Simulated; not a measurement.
# CH7BSiSn at 2 levels of theory: results, times and hardware

CH7BSiSn (SMILES B[Si](C)=[SnH2]) has 11 atoms, and is taken here as neutral and with spin multiplicity 1. A run at the r²SCAN-D4/def2-SVP level (107 basis functions) needed 1.9 s, on 2 threads of an Arm Neoverse V2.

Neighbour distances include: Sn–Si 2.60 Å, Si–C 1.92 Å, B–Si 1.92 Å, Sn–H 1.81 Å. Single points, run with an electronic-structure code. Each one ran with 2 threads of an Arm Neoverse V2.

| Method | Basis | Energy (hartree) | Wall time | Notes |
| --- | --- | --- | --- | --- |
| r²SCAN-D4 | def2-SVP (107 functions) | −570.72613 | 1.9 s | no search from other starts; core potential |
| HF | STO-3G (53 functions) | −6314.63140 | 0.36 s |  |

No cost ratio is given, since the runs differ in settings.

The r²SCAN-D4/def2-SVP run was launched with `dft run input.yaml --threads 2 --pin off --max-ram 4350MiB --events-out events.jsonl --progress --plain --runs-dir runs`.

Times are wall-clock times, each measured once on a shared host, where other jobs can slow it. The times of the program are those of a development build of December 2026. Unless noted, its times include a search for a lower state from other starts. The results hold for the settings shown, and need not be converged.
